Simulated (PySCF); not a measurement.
# Timings for YbH2S: PBE, B3LYP and more

YbH2S has 4 atoms, and is taken here with a charge of +3 and with spin multiplicity 1. A run at the B3LYP level (61 basis functions) took 1.3 s in PySCF, on 2 threads of an Arm Neoverse V2, building on an earlier run.

Neighbour distances: Yb–S 2.71 Å, S–H 1.39 Å. Single points with forces, run with PySCF 2.14.0. Settings: Yb lcecp-1-SVP with ECP59, S def2-SVP, H def2-SVP (61 functions); density fitting; 13 f electrons in the core, outside the multiplicity; started from an earlier run. Each one ran with 2 threads of an Arm Neoverse V2.

| Method | Energy (hartree) | HOMO–LUMO gap (eV) | Wall time |
| --- | --- | --- | --- |
| PBE | −437.11652 | 2.41 | 1.6 s |
| HF | −436.27515 | 9.76 | 0.60 s |
| B3LYP | −437.32275 | 3.77 | 1.3 s |
| ωB97X | −437.29552 | 8.97 | 1.8 s |

No ratio to PBE is drawn for B3LYP or ωB97X, because of a start from an earlier run.

The B3LYP run was launched with `OMP_NUM_THREADS=2 python run.py`.

Times are wall-clock times, each measured once on a host shared with other jobs, which makes it rough. Results belong to these settings; their convergence is not shown here.
